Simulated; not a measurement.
# How long does CCSD(T) take for SiNHF?

SiNHF has 4 atoms, and is taken here as neutral and with spin multiplicity 4, which need not be its ground state. A run at the CCSD(T)/def2-QZVPP level (214 basis functions) took 2.1 min, on 4 threads of an Arm Neoverse V1.

Neighbour distances: Si–F 1.60 Å, Si–N 1.83 Å, Si–H 1.50 Å. Single points, run with an electronic-structure code. Settings: unrestricted.

| Method | Basis | Energy (hartree) | Correlation energy (hartree) | Dipole (D) | Wall time | Hardware | Notes |
| --- | --- | --- | --- | --- | --- | --- | --- |
| PBE | cc-pVDZ (51 functions) | −444.25533 | – | – | 0.89 s | 1 thread, AMD EPYC 7R13 (Zen 3) |  |
| B97M-V | cc-pVDZ (51 functions) | −444.44646 | – | – | 4.0 s | 1 thread, AMD EPYC 7R13 (Zen 3) |  |
| r²SCAN | cc-pVDZ (51 functions) | −444.47551 | – | 1.43 | 2.4 s | 1 thread, AMD EPYC 7R13 (Zen 3) | also forces |
| HF | cc-pVDZ (51 functions) | −443.35832 | – | – | 0.45 s | 1 thread, AMD EPYC 7R13 (Zen 3) |  |
| B3LYP | cc-pVDZ (51 functions) | −444.58551 | – | – | 1.3 s | 1 thread, AMD EPYC 7R13 (Zen 3) |  |
| PBE0 | cc-pVDZ (51 functions) | −444.28975 | – | 1.51 | 1.6 s | 1 thread, AMD EPYC 7R13 (Zen 3) | also forces |
| ωB97M-V | cc-pVDZ (51 functions) | −444.50462 | – | 1.51 | 6.0 s | 1 thread, AMD EPYC 7R13 (Zen 3) | also forces |
| B2PLYP | cc-pVDZ (51 functions) | −444.32062 | – | – | 1.6 s | 1 thread, AMD EPYC 7R13 (Zen 3) | 7 frozen orbitals |
| RPA@PBE | cc-pVDZ (51 functions) | −443.92426 | −0.60338 | – | 1.1 s | 1 thread, AMD EPYC 7R13 (Zen 3) | 7 frozen orbitals |
| CCSD(T) | cc-pVDZ (51 functions) | −443.75083 | −0.39251 | – | 9.0 s | 1 thread, AMD EPYC 7R13 (Zen 3) | 7 frozen orbitals; also forces |
| CCSD(T) | def2-QZVPP (214 functions) | −444.01273 | −0.55087 | – | 2.1 min | 4 threads, Arm Neoverse V1 | 7 frozen orbitals |
| CCSDT(Q) | cc-pVDZ (51 functions) | −443.75266 | −0.39433 | – | 11 s | 1 × NVIDIA H100 + 2 threads, AMD EPYC 7R13 (Zen 3) | 7 frozen orbitals |

No ratio to PBE/cc-pVDZ is drawn for the higher levels, because of different hardware or settings or searches for a lower state. CCSDT(Q)/cc-pVDZ lies 1.83 millihartree below CCSD(T)/cc-pVDZ.

The CCSD(T)/def2-QZVPP run was launched with `dft run in.yaml --threads 4 --pin off --events-out ev --progress --plain --max-ram 9574MiB`.

Each time is the wall time of a single run on a shared host, where other jobs can slow it. Other jobs may have used the GPU too. The program was a development build of December 2026, and later builds may differ in speed. Unless noted, its times include a search for a lower state from other starts. Results belong to these settings; their convergence is not shown here.
